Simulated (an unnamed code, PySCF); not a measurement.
# How long does CCSD(T) take for C5H9BNP?

C5H9BNP (SMILES [PH3+][BH2-]c1ccncc1) has 17 atoms, and is taken here as neutral and with spin multiplicity 1. A run at the CCSD(T)/def2-SVP level (161 basis functions) needed 54 s in the unnamed code, on 4 threads of an Arm Neoverse V1.

Neighbour distances include: B–P 1.92 Å, C–N 1.32 Å, C–C 1.38 to 1.40 Å, B–C 1.61 Å. NMR calculations with field gradients, computed with PySCF 2.14.0 (with in-house routines). Settings: pcSseg-1 (188 functions); density fitting.

| Method | Mean C shielding (ppm) | Mean H shielding (ppm) | HOMO–LUMO gap (eV) | Notes |
| --- | --- | --- | --- | --- |
| BLYP | 31.2 | 26.52 | 3.87 | also a triplet excitation |
| PBE0 | 38.6 | 26.34 | 6.27 |  |

Another geometry was used too. Neighbour distances include: B–P 1.95 Å, C–N 1.34 Å, C–C 1.40 to 1.41 Å, B–C 1.61 Å. Single points, computed with the unnamed code. Each run used 4 threads of an Arm Neoverse V1.

| Method | Basis | Energy (hartree) | Correlation energy (hartree) | Wall time | Notes |
| --- | --- | --- | --- | --- | --- |
| MP2 | def2-TZVPP (385 functions) | −615.80467 | −1.27453 | 16 s | 12 frozen orbitals |
| CCSD(T) | def2-SVP (161 functions) | −615.26924 | −1.15650 | 54 s | 12 frozen orbitals |

No ratio is drawn from the two times, since the runs differ in settings.

Another geometry was used too. Neighbour distances include: B–P 1.92 Å, C–N 1.32 Å, C–C 1.38 to 1.40 Å, B–C 1.62 Å. Single point, run with the unnamed code. Settings: def2-SVP (161 functions); no search from other starts. r²SCAN-D4 took 2.7 s on 4 threads of an Arm Neoverse V1. Result: energy −616.38184 hartree.

The CCSD(T)/def2-SVP run was launched with `dft run input.yaml --threads 4 --pin off --max-ram 7830MiB --events-out events.jsonl --progress --plain --runs-dir runs`.

Each time is the wall time of a single run on a host shared with other jobs, which makes it rough. The unnamed code was a development build of December 2026, and later builds may differ in speed. Unless noted, its times include a search for a lower state from other starts. Results belong to these settings; their convergence is not shown here.
